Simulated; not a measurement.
# How long does r²SCAN take for Bi6Te7Se2?

The system is a crystal of composition Bi6Te7Se2. A run at the r²SCAN level (15 atoms, 6×6×4 k mesh) took 86 s, on 4 threads of an AMD EPYC 9R45 (Zen 5). Every run below took under five minutes.

Cell: 15 atoms, space group Cm, edges of 7.488, 7.490 and 10.328 Å, angles of 83.2°, 76.2° and 60°, 32.48 Å³ per atom. Single points with forces, stress and bands on a path, run with an electronic-structure code. Settings: a 6×6×4 k mesh; no spin polarisation. Each run used 4 threads of an AMD EPYC 9R45 (Zen 5).

| Method | Basis | Gap (eV) | Pressure (GPa) | Largest force (eV/Å) | Wall time | Notes |
| --- | --- | --- | --- | --- | --- | --- |
| PBEsol | PAW, 420 eV | 0.13 | 0.0 | 0.005 | 2.9 min |  |
| r²SCAN | PAW, 500 eV | 0.42 | 1.9 | 0.176 | 86 s | also fields on a grid |

No cost ratio is given, since the runs differ in settings.

The r²SCAN run was launched with `dft run input.yaml --threads 4 --pin off --max-ram 10240MiB --backend cpu --events-out ev --progress --plain --runs-dir out`.

Each time is the wall time of a single run on a shared host, where other jobs can slow it. The times of the program are those of a development build of December 2026. Gaps are read on the k mesh, which can miss the band edges. The results hold for the settings shown, and need not be converged.
